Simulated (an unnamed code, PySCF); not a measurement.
# The cost of calculations on CSe2

CSe2 (SMILES [Se]=C=[Se]) has 3 atoms, and is taken here as neutral and with spin multiplicity 1. A run at the CCSD(T)/def2-TZVPP level (127 basis functions) finished in 2.9 s in the unnamed code, on 4 threads of an Intel Xeon Platinum 8488C (Sapphire Rapids).

Neighbour distances: C–Se 1.69 Å. Single points, computed with the unnamed code. Each one ran with 4 threads of an Intel Xeon Platinum 8488C (Sapphire Rapids).

| Method | Basis | Energy (hartree) | Correlation energy (hartree) | HOMO–LUMO gap (eV) | Wall time | Notes |
| --- | --- | --- | --- | --- | --- | --- |
| BLYP-D4 | def2-TZVPP (127 functions) | −4841.29738 | – | 3.32 | 0.55 s |  |
| revPBE-D4 | def2-TZVPP (127 functions) | −4840.82400 | – | 3.38 | 0.55 s |  |
| B97M-V | def2-TZVPP (127 functions) | −4840.33613 | – | 3.68 | 1.5 s |  |
| r²SCAN-D4 | def2-TZVPP (127 functions) | −4841.17317 | – | 3.69 | 1.3 s | also forces |
| HSE06-D4 | def2-TZVPP (127 functions) | −4840.60243 | – | 4.28 | 0.95 s |  |
| PBE0-D4 | def2-TZVPP (127 functions) | −4840.59742 | – | 5.03 | 0.80 s |  |
| r²SCANh-D4 | def2-TZVPP (127 functions) | −4841.16018 | – | 4.31 | 1.4 s |  |
| B2PLYP | def2-TZVPP (127 functions) | −4840.43071 | – | – | 1.4 s | 19 frozen orbitals |
| MP2 | def2-QZVPP (235 functions) | −4838.94358 | −1.31256 | – | 4.2 s | 19 frozen orbitals |
| RPA@PBE | def2-TZVPP (127 functions) | −4838.50656 | −1.01783 | – | 1.1 s | 19 frozen orbitals |
| CCSD(T) | def2-TZVPP (127 functions) | −4838.25883 | −0.72350 | – | 2.9 s | 19 frozen orbitals |

On like hardware and at like settings, B2PLYP/def2-TZVPP took about 0.89 times as long as B97M-V/def2-TZVPP, RPA@PBE/def2-TZVPP about 0.76 times and CCSD(T)/def2-TZVPP about 1.9 times. A ratio under one can come from fewer iterations or a quieter host. No ratio to B97M-V/def2-TZVPP is drawn for HSE06-D4/def2-TZVPP, PBE0-D4/def2-TZVPP or MP2/def2-QZVPP, because of different settings or a very short run.

Another geometry was used too. Neighbour distances: C–Se 1.68 Å. Single points, computed with PySCF 2.14.0. Settings: aug-cc-pVDZ (95 functions). Each one ran with 1 thread of an Arm Neoverse V1.

| Method | Energy (hartree) | Correlation energy (hartree) | HOMO–LUMO gap (eV) | Notes |
| --- | --- | --- | --- | --- |
| PBE | −4840.39170 | – | 3.40 |  |
| r²SCAN | −4841.10707 | – | 3.73 |  |
| B3LYP | −4841.21711 | – | 4.68 |  |
| B2PLYP | −4840.28229 | – | – | 19 frozen orbitals |
| CCSD(T) | −4837.92165 | −0.45291 | – | 19 frozen orbitals |

The CCSD(T)/def2-TZVPP run was launched with `dft run in.yaml --threads 4 --pin off --events-out ev --progress --plain --max-ram 10444MiB`.

Times are wall-clock times, each measured once on a shared host, where other jobs can slow it. The unnamed code was a development build of December 2026, and later builds may differ in speed. Unless noted, its times include a search for a lower state from other starts. Results belong to these settings; their convergence is not shown here.
